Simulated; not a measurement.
# How long does CCSD(T) take for C4H3F5?

C4H3F5 has 12 atoms, and is taken here with a charge of +1 and with spin multiplicity 2. A run at the CCSD(T)/def2-TZVPP level (321 basis functions) needed 3.4 min, on one NVIDIA H100 GPU and 2 threads of an AMD EPYC 7R13 (Zen 3).

Neighbour distances: C–F 1.33 to 1.36 Å, C–C 1.53 to 1.55 Å, C–H 1.09 Å. Single points, run with an electronic-structure code. Settings: unrestricted. Hardware for each run: one NVIDIA H100 GPU and 2 threads of an AMD EPYC 7R13 (Zen 3).

| Method | Basis | Energy (hartree) | Correlation energy (hartree) | Wall time | Notes |
| --- | --- | --- | --- | --- | --- |
| PBE-D4 | def2-TZVPP (321 functions) | −652.65089 | – | 12 s |  |
| r²SCAN-D4 | def2-TZVPP (321 functions) | −653.00546 | – | 13 s |  |
| B3LYP-D4 | def2-TZVPP (321 functions) | −653.28398 | – | 20 s |  |
| PBE0-D4 | def2-TZVPP (321 functions) | −652.63266 | – | 16 s |  |
| ωB97M-V | def2-TZVPP (321 functions) | −653.10071 | – | 19 s |  |
| B2PLYP | def2-TZVPP (321 functions) | −652.87116 | – | 26 s | 9 frozen orbitals |
| MP2 | def2-QZVPP (603 functions) | −652.27770 | −2.03711 | 29 s | 9 frozen orbitals |
| CCSD(T) | def2-TZVPP (321 functions) | −652.18029 | −1.96716 | 3.4 min | 9 frozen orbitals |

No ratio to PBE-D4/def2-TZVPP is drawn for the higher levels, because of different settings or searches for a lower state.

The CCSD(T)/def2-TZVPP run was launched with `dft run in.yaml --threads 2 --pin off --events-out ev --progress --plain --max-ram 32768MiB --backend cuda --devices 0, --max-vram 18GiB`.

Each time is the wall time of a single run on a shared host, where other jobs can slow it. Other jobs may have used the GPU too. The program was a development build of December 2026, and later builds may differ in speed. Unless noted, its times include a search for a lower state from other starts. The results hold for the settings shown, and need not be converged.
